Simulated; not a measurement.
# Timings for In4Sb3N: PBE, HSE06 and more

The system is a crystal of composition In4Sb3N. A run at the HSE06 level (8 atoms, 2×4×2 k mesh) needed 3.6 min, on 4 threads of an Arm Neoverse V1. Every run below took under five minutes.

Cell: 8 atoms, space group Pm, edges of 7.145, 4.278 and 7.648 Å, angles of 90°, 90.6° and 90°, 29.22 Å³ per atom. Single points with forces, stress and bands on a path, computed with an electronic-structure code. Settings: no spin polarisation. Hardware for each run: 4 threads of an Arm Neoverse V1.

| Method | Basis | k mesh | Gap (eV) | Pressure (GPa) | Largest force (eV/Å) | Wall time |
| --- | --- | --- | --- | --- | --- | --- |
| PBE | PAW, 420 eV | 4×6×4 | none | 1.7 | 0.110 | 34 s |
| r²SCAN | PAW, 500 eV | 4×6×4 | none | 0.0 | 0.003 | 43 s |
| HSE06 | PAW, 420 eV | 2×4×2 | none | −0.4 | 0.090 | 3.6 min |

No ratio to PBE is drawn for r²SCAN or HSE06, since the runs differ in settings.

Starting cell: 8 atoms, space group Pm, edges of 7.227, 4.313 and 7.759 Å, angles of 90°, 90.5° and 90°, 30.23 Å³ per atom. Relaxation of cell and atoms, run with an electronic-structure code. Settings: plane waves to 500 eV with PAW; a 4×6×4 k mesh; no spin polarisation. r²SCAN took 3.5 min on 4 threads of an Arm Neoverse V1. Result: relaxed volume 29.22 Å³/atom, no gap.

The HSE06 run was launched with `dft run input.yaml --threads 4 --pin off --max-ram 6451MiB --backend cpu --events-out ev --progress --plain --runs-dir out`.

Times are wall-clock times, each measured once on a shared host, where other jobs can slow it. The times of the program are those of a development build of December 2026. Results belong to these settings; their convergence is not shown here.
